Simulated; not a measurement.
# How long does r²SCAN take for KO3I?

The system is a crystal of composition KO3I. A run at the r²SCAN level (5 atoms, 6×6×6 k mesh) needed 34 s, on 2 threads of an AMD EPYC 7R13 (Zen 3). Every run below took under a minute.

Cell: 5 atoms, space group Pm-3m, edges of 4.160 Å, angles of 90°, 14.39 Å³ per atom. Single points with optical spectra, computed with an electronic-structure code. Settings: a 6×6×6 k mesh; no spin polarisation. Hardware for each run: 2 threads of an AMD EPYC 7R13 (Zen 3).
- PBE (plane waves to 420 eV with PAW): 22 s; no gap
- r²SCAN (plane waves to 500 eV with PAW): 34 s; no gap

No cost ratio is given, since the runs differ in settings.

The r²SCAN run was launched with `dft run input.yaml --threads 2 --pin off --max-ram 20275MiB --backend cpu --events-out ev --progress --plain --runs-dir out`.

Times are wall-clock times, each measured once on a shared host, where other jobs can slow it. The program was a development build of December 2026, and later builds may differ in speed. The results hold for the settings shown, and need not be converged.
